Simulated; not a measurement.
CrNH3O3: results and run times by method

CrNH3O3 has 8 atoms, and is taken here as neutral and with spin multiplicity 3, which need not be its ground state. A run at the PBE0-D4/def2-TZVP level (187 basis functions) took 13 s, on 4 threads of an Arm Neoverse V2. Every run below took under a minute.

Neighbour distances: Cr–O 1.75 Å, Cr–N 1.50 Å, O–H 0.97 Å. Single points, computed with an electronic-structure code. Settings: def2-TZVP (187 functions); unrestricted; no search from other starts. Hardware for each run: 4 threads of an Arm Neoverse V2.

Method     Energy (hartree)  Wall time  Notes
PBE-D4     −1326.29458       11 s       started from an earlier run
r²SCAN-D4  −1326.63514       19 s       started from an earlier run
PBE0-D4    −1326.23595       13 s

No ratio to PBE-D4 is drawn for r²SCAN-D4 or PBE0-D4, because of different settings or a start from an earlier run.

The PBE0-D4 run was launched with:
    dft run in.yaml --threads 4 --pin off --events-out ev --progress --plain --max-ram 3916MiB

Times are wall-clock times, each measured once on a host shared with other jobs, which makes it rough. The times of the program are those of a development build of December 2026. The results hold for the settings shown, and need not be converged.
